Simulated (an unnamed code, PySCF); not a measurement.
# The cost of calculations on C3H2Cl3F

C3H2Cl3F (SMILES FC(=CCl)C(Cl)Cl) has 9 atoms, and is taken here as neutral and with spin multiplicity 1. A run at the CCSD(T)/def2-SVP level (120 basis functions) finished in 19 s in the unnamed code, on 2 threads of an Intel Xeon at 2.7 GHz.

Neighbour distances: C–Cl 1.72 to 1.81 Å, C–F 1.34 Å, C–C 1.35 to 1.50 Å, C–H 1.10 to 1.11 Å. Single points, run with the unnamed code. Each one ran with 2 threads of an Intel Xeon at 2.7 GHz.

| Method | Basis | Energy (hartree) | Correlation energy (hartree) | Wall time | Notes |
| --- | --- | --- | --- | --- | --- |
| MP2 | def2-TZVPP (278 functions) | −1594.07475 | −1.29566 | 13 s | 19 frozen orbitals |
| CCSD(T) | def2-SVP (120 functions) | −1593.11357 | −1.06883 | 19 s | 19 frozen orbitals |

No ratio is drawn from the two times, since the runs differ in settings.

Another geometry was used too. Neighbour distances: C–Cl 1.70 to 1.78 Å, C–F 1.35 Å, C–C 1.33 to 1.49 Å, C–H 1.08 to 1.09 Å. Single point, run with PySCF 2.14.0 (with in-house routines). Settings: def2-SVP (120 functions); density fitting; continuum solvent, chloroform; B3LYP. Result: energy −1595.36236 hartree, HOMO–LUMO gap 5.91 eV, dipole 0.66 D.

Neighbour distances: C–Cl 1.70 to 1.78 Å, C–F 1.35 Å, C–C 1.33 to 1.49 Å, C–H 1.08 to 1.09 Å. Single point, run with the unnamed code. Settings: def2-SVP (120 functions); no search from other starts. r²SCAN-D4 took 2.3 s on 2 threads of an Intel Xeon at 2.7 GHz. Result: energy −1595.13093 hartree.

The CCSD(T)/def2-SVP run was launched with `dft run input.yaml --threads 2 --pin off --max-ram 4350MiB --events-out events.jsonl --progress --plain --runs-dir runs`.

Each time is the wall time of a single run on a shared host, where other jobs can slow it. The unnamed code was a development build of December 2026, and later builds may differ in speed. Unless noted, its times include a search for a lower state from other starts. The results hold for the settings shown, and need not be converged.
